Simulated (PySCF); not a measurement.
How long does CCSD(T) take for ZnSiNH4Cl?

ZnSiNH4Cl has 8 atoms, and is taken here as neutral and with spin multiplicity 1. A run at the CCSD(T)/def2-TZVP level (177 basis functions) took 5.2 min in PySCF, on 4 threads of an Arm Neoverse V2.

Neighbour distances include: Zn–Cl 2.09 Å, Zn–N 1.81 Å, Si–N 1.72 Å, Si–H 1.49 Å. Single points, run with PySCF 2.14.0. Settings: def2-TZVPP (235 functions); density fitting. Each run used 2 threads of an AMD EPYC 7R43 (Zen 3).

Method     Energy (hartree)  HOMO–LUMO gap (eV)  Dipole (D)  Wall time  Notes
PBE-D4     −2585.70533       4.10                1.71        19 s
SVWN5      −2580.39088       4.01                1.73        13 s
r²SCAN-D4  −2586.28023       4.69                1.79        32 s
B3LYP-D4   −2586.48122       5.77                1.77        16 s
PBE0-D4    −2585.79573       6.30                1.78        15 s
ωB97M-V    −2586.21354       10.24               1.78        76 s
PBE-QIDH   −2585.47059       –                   –           14 s       16 frozen orbitals

On like hardware and at like settings, r²SCAN-D4 took about 1.7 times as long as PBE-D4, ωB97M-V about 4.1 times and PBE-QIDH about 0.74 times. A ratio under one can come from fewer iterations or a quieter host.

Neighbour distances include: Zn–Cl 2.09 Å, Zn–N 1.81 Å, Si–N 1.72 Å, Si–H 1.49 Å. Single points, run with PySCF 2.14.0. Settings: density fitting. Hardware for each run: 4 threads of an Arm Neoverse V2.

Method   Basis                       Energy (hartree)  Correlation energy (hartree)  Wall time  Notes
MP2      def2-TZVPP (235 functions)  −2584.18778       −1.03052                      4.5 s      20 frozen orbitals
CCSD(T)  def2-TZVP (177 functions)   −2584.12293       −0.96788                      5.2 min    20 frozen orbitals

No ratio is drawn from the two times, since the runs differ in settings.

The CCSD(T)/def2-TZVP run was launched with:
    python input.py

Times are wall-clock times, each measured once on a shared host, where other jobs can slow it. Results belong to these settings; their convergence is not shown here.
